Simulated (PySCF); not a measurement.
# Timings for B3SiH5O4: ωB97X-D and PBE0

B3SiH5O4 (SMILES [SiH3]OB1OBOBO1) has 13 atoms, and is taken here as neutral and with spin multiplicity 1. An NMR calculation at the PBE0/pcSseg-1 level (168 basis functions) finished in 16 s in PySCF, on 1 thread of an Arm Neoverse V2. Every run below took under five minutes.

Neighbour distances: Si–O 1.68 Å, B–O 1.34 to 1.38 Å, Si–H 1.49 Å, B–H 1.20 Å. NMR calculations, computed with PySCF 2.14.0 (with in-house routines). Settings: density fitting. Each run used 1 thread of an Arm Neoverse V2.

| Method | Basis | Mean H shielding (ppm) | HOMO–LUMO gap (eV) | Wall time | Notes |
| --- | --- | --- | --- | --- | --- |
| PBE0 | pcSseg-1 (168 functions) | 26.41 | 8.86 | 16 s | continuum solvent, chloroform |
| ωB97X-D | pcSseg-2 (365 functions) | 26.54 | 12.66 | 92 s |  |

No ratio is drawn from the two times, since the runs differ in settings.

Each time is the wall time of a single run on a shared host, where other jobs can slow it. Results belong to these settings; their convergence is not shown here.
